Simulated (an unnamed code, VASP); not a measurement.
# RuTe3 at 2 levels of theory: results, times and hardware

The system is a crystal of composition RuTe3. A run at the r²SCAN level (8 atoms, 6×6×6 k mesh) took 22 min in VASP, with 1 MPI rank on an Intel Xeon.

Starting cell: 8 atoms, space group R-3c, edges of 7.674 Å, angles of 54.9°, 35.20 Å³ per atom. Relaxation of cell and atoms, computed with the unnamed code. Settings: plane waves to 420 eV with PAW; a 3×3×3 k mesh; no spin polarisation; PBE. Result: relaxed volume 25.19 Å³/atom, no gap.

Another cell: 8 atoms, space group R-3c, edges of 6.633, 6.633 and 7.253 Å, angles of 117.2°, 117.2° and 60°, 29.34 Å³ per atom. Single point with forces and stress, run with VASP 6.6.1. Settings: plane waves to 550 eV with PAW (Ru_pv, Te); a 6×6×6 k mesh; no spin polarisation. r²SCAN took 22 min with 1 MPI rank on an Intel Xeon. Result: no gap, pressure −6.5 GPa, largest force 0.173 eV/Å.

The time of r²SCAN includes a first step with PBE, which took 5.2 min.

Each step of the r²SCAN run was launched with `mpirun -np 1 vasp_std > vasp.out`.

Each time is the wall time of a single run on a host shared with other jobs, which makes it rough. The unnamed code was a development build of December 2026. Results belong to these settings; their convergence is not shown here.
